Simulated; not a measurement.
# CH3BClLi at 2 levels of theory: results, times and hardware

CH3BClLi has 7 atoms, and is taken here as neutral and with spin multiplicity 1. A run at the r²SCAN-D4/def2-SVP level (70 basis functions) finished in 1.1 s, on 2 threads of an Arm Neoverse V1.

Neighbour distances include: Li–Cl 1.98 Å, B–C 1.38 Å, Li–C 2.26 Å, C–H 1.08 Å. Single points, run with an electronic-structure code. Each run used 2 threads of an Arm Neoverse V1.
- r²SCAN-D4 (def2-SVP, 70 functions; no search from other starts): 1.1 s; energy −532.21295 hartree
- HF (STO-3G, 27 functions): 0.14 s; energy −525.46003 hartree

No cost ratio is given, since the runs differ in settings.

The r²SCAN-D4/def2-SVP run was launched with `dft run input.yaml --threads 2 --pin off --max-ram 4350MiB --events-out events.jsonl --progress --plain --runs-dir runs`.

Each time is the wall time of a single run on a host shared with other jobs, which makes it rough. The program was a development build of December 2026, and later builds may differ in speed. Unless noted, its times include a search for a lower state from other starts. Results belong to these settings; their convergence is not shown here.
